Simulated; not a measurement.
What PBE and B3LYP5 cost for Si2PNH5Cl

Si2PNH5Cl has 10 atoms, and is taken here with a charge of +1 and with spin multiplicity 2. A run at the B3LYP5/ANO-RCC-VTZP level (236 basis functions) finished in 20 s, on 4 threads of an AMD EPYC 9R45 (Zen 5).

Neighbour distances include: Si–Cl 2.06 Å, Si–P 2.26 to 2.27 Å, Si–Si 2.68 Å, Si–N 1.71 to 1.74 Å. Single points, run with an electronic-structure code. Hardware for each run: 4 threads of an AMD EPYC 9R45 (Zen 5).

Method  Basis                     Energy (hartree)  Wall time  Notes
LDA     cc-pVTZ (236 functions)   −1432.61637       5.5 s      restricted open-shell; no search from other starts
PBE     def2-SVP (111 functions)  −1439.96542       3.3 s      unrestricted; scalar-relativistic; also forces

No ratio is drawn from the two times, since the runs differ in settings.

Another geometry was used too. Neighbour distances include: Si–Cl 1.87 Å, Si–P 2.14 to 2.41 Å, Si–N 1.69 to 1.71 Å, P–H 1.13 Å. No bond of normal length joins Si2PNH4Cl and H, which come within 1.40 Å. The geometry need not be a minimum. Single point with forces, run with an electronic-structure code. Settings: ANO-RCC-VTZP (236 functions); restricted open-shell. B3LYP5 took 20 s on 4 threads of an AMD EPYC 9R45 (Zen 5). Result: energy −1441.29055 hartree.

The B3LYP5/ANO-RCC-VTZP run was launched with:
    dft run in.yaml --threads 4 --pin off --events-out ev --progress --plain --max-ram 10444MiB

Times are wall-clock times, each measured once on a shared host, where other jobs can slow it. The program was a development build of December 2026, and later builds may differ in speed. Unless noted, its times include a search for a lower state from other starts. The results hold for the settings shown, and need not be converged.
